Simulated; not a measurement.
# Timings for C3H10ClGaOSi: PBE, RPA@HSE06 and more

C3H10ClGaOSi has 17 atoms, and is taken here with a charge of +1 and with spin multiplicity 2. A run at the RPA@HSE06/pcseg-2 level (371 basis functions) took 80 s, on one NVIDIA H100 GPU and 2 threads of an AMD EPYC 7R13 (Zen 3).

Neighbour distances include: Ga–Cl 2.15 Å, Ga–O 1.78 Å, Ga–C 1.97 Å, Si–O 1.64 Å. Single points, run with an electronic-structure code. Settings: unrestricted. Hardware for each run: one NVIDIA H100 GPU and 2 threads of an AMD EPYC 7R13 (Zen 3).

| Method | Basis | Energy (hartree) | Correlation energy (hartree) | Wall time | Notes |
| --- | --- | --- | --- | --- | --- |
| PBE-D4 | def2-TZVPP (396 functions) | −2869.12385 | – | 12 s |  |
| r²SCAN-D4 | def2-TZVPP (396 functions) | −2869.81916 | – | 18 s |  |
| B3LYP-D4 | def2-TZVPP (396 functions) | −2870.10236 | – | 17 s |  |
| PBE0-D4 | def2-TZVPP (396 functions) | −2869.23569 | – | 18 s |  |
| ωB97M-V | def2-TZVPP (396 functions) | −2869.72763 | – | 19 s |  |
| B2PLYP | def2-TZVPP (396 functions) | −2869.19917 | – | 12 s | 23 frozen orbitals |
| MP2 | def2-TZVPP (396 functions) | −2867.13902 | −1.26566 | 9.5 s | 23 frozen orbitals |
| RPA@HSE06 | pcseg-2 (371 functions) | −2867.66747 | −1.88225 | 80 s | 23 frozen orbitals; density fitting |

No ratio to PBE-D4/def2-TZVPP is drawn for the higher levels, because of different settings or searches for a lower state.

The RPA@HSE06/pcseg-2 run was launched with `dft run in.yaml --threads 2 --pin off --events-out ev --progress --plain --max-ram 22528MiB --backend cuda --devices 0, --max-vram 18GiB`.

Times are wall-clock times, each measured once on a host shared with other jobs, which makes it rough. Other jobs may have used the GPU too. The times of the program are those of a development build of December 2026. Unless noted, its times include a search for a lower state from other starts. The results hold for the settings shown, and need not be converged.
